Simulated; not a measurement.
# The cost of calculations on Si2H2TeF

Si2H2TeF (SMILES F[SiH]=[Te]=[SiH+]) has 6 atoms, and is taken here with a charge of +1 and with spin multiplicity 1. A run at the r²SCAN-D4/def2-SVP level (86 basis functions) took 1.2 s, on 1 thread of an Intel Xeon 6975P-C (Granite Rapids). Every run below took under ten seconds.

Neighbour distances: Si–Te 2.40 to 2.66 Å, Si–F 1.59 Å, Si–H 1.44 to 1.49 Å. Single points, run with an electronic-structure code. Each one ran with 1 thread of an Intel Xeon 6975P-C (Granite Rapids).

| Method | Basis | Energy (hartree) | HOMO–LUMO gap (eV) | Wall time | Notes |
| --- | --- | --- | --- | --- | --- |
| r²SCAN-D4 | def2-SVP (86 functions) | −947.52654 | 2.38 | 1.2 s | no search from other starts; core potential |
| HF | STO-3G (52 functions) | −7217.37425 | – | 0.42 s |  |

No cost ratio is given, since the runs differ in settings.

The r²SCAN-D4/def2-SVP run was launched with `dft run input.yaml --threads 1 --pin off --max-ram 2610MiB --events-out events.jsonl --progress --plain --runs-dir runs`.

Each time is the wall time of a single run on a shared host, where other jobs can slow it. The program was a development build of December 2026, and later builds may differ in speed. Unless noted, its times include a search for a lower state from other starts. Results belong to these settings; their convergence is not shown here.
